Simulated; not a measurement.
# Timings for Sc2Pd: PBE and r²SCAN

The system is a crystal of composition Sc2Pd. A relaxation of cell and atoms at the r²SCAN level (6 atoms, 4×4×4 k mesh) took 44 s, on 1 thread of an Arm Neoverse N1. Every run below took under a minute.

Starting cell: 6 atoms, space group Fd-3m, edges of 5.323 Å, angles of 60°, 17.77 Å³ per atom. Relaxations of cell and atoms, computed with an electronic-structure code. Settings: a 4×4×4 k mesh; no spin polarisation.
- PBE (plane waves to 420 eV with PAW): 4.5 s on 1 thread of an Intel Xeon 6975P-C (Granite Rapids); relaxed volume 20.16 Å³/atom, no gap
- r²SCAN (plane waves to 500 eV with PAW): 44 s on 1 thread of an Arm Neoverse N1; relaxed volume 19.64 Å³/atom, no gap

No ratio is drawn from the two times, since the runs differ in hardware and settings.

The r²SCAN run was launched with `dft run input.yaml --threads 1 --pin off --max-ram 3072MiB --backend cpu --events-out ev --progress --plain --runs-dir out`.

Times are wall-clock times, each measured once on a shared host, where other jobs can slow it. The times of the program are those of a development build of December 2026. The results hold for the settings shown, and need not be converged.
